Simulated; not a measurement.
# Si23O47F at 4 levels of theory: results, times and hardware

The system is a supercell of composition Si23O47F with a charge of −1 per cell. A run at the HSE06 level (71 atoms, 1×1×1 k mesh) finished in 29 s, on one NVIDIA H100 GPU and 4 threads of an AMD EPYC 7R13 (Zen 3). Every run below took under a minute.

Cell: 71 atoms, edges of 9.902, 9.902 and 10.886 Å, angles of 90°, 90° and 120°, 13.02 Å³ per atom. Single points with forces, populations and analysis of states, run with an electronic-structure code. Settings: spin-polarised. Each one ran with one NVIDIA H100 GPU and 4 threads of an AMD EPYC 7R13 (Zen 3).

| Method | Basis | k mesh | Gap (eV) | Largest force (eV/Å) | Net moment (μB) | Wall time | Notes |
| --- | --- | --- | --- | --- | --- | --- | --- |
| PBE | PAW, 420 eV | 1×1×1 shifted | 0.44 | 0.254 | 2.00 | 4.6 s | symmetry off |
| PBEsol | PAW, 420 eV | 1×1×1 | 0.47 | 0.134 | 2.00 | 3.9 s |  |
| r²SCAN | PAW, 500 eV | 1×1×1 shifted | 0.61 | 1.075 | 2.00 | 8.8 s | symmetry off |
| HSE06 | PAW, 420 eV | 1×1×1 | 1.53 | 1.888 | 2.00 | 29 s |  |

No ratio to PBE is drawn for r²SCAN or HSE06, since the runs differ in settings. The gap is 1.06 eV wider with HSE06 than with PBEsol.

The HSE06 run was launched with `dft run in.yaml --threads 4 --pin off --max-ram 42750MiB --runs-dir r --events-out ev --progress --plain --backend cuda --devices 0, --max-vram 37GiB`.

Times are wall-clock times, each measured once on a host shared with other jobs, which makes it rough. Other jobs may have used the GPU too. The program was a development build of December 2026, and later builds may differ in speed. With spin, its times can include a search for a lower state. Gaps lie between the cell's highest filled and lowest empty level on the k mesh. The 1×1×1 mesh is coarse, and a denser one would cost more. Results belong to these settings; their convergence is not shown here.
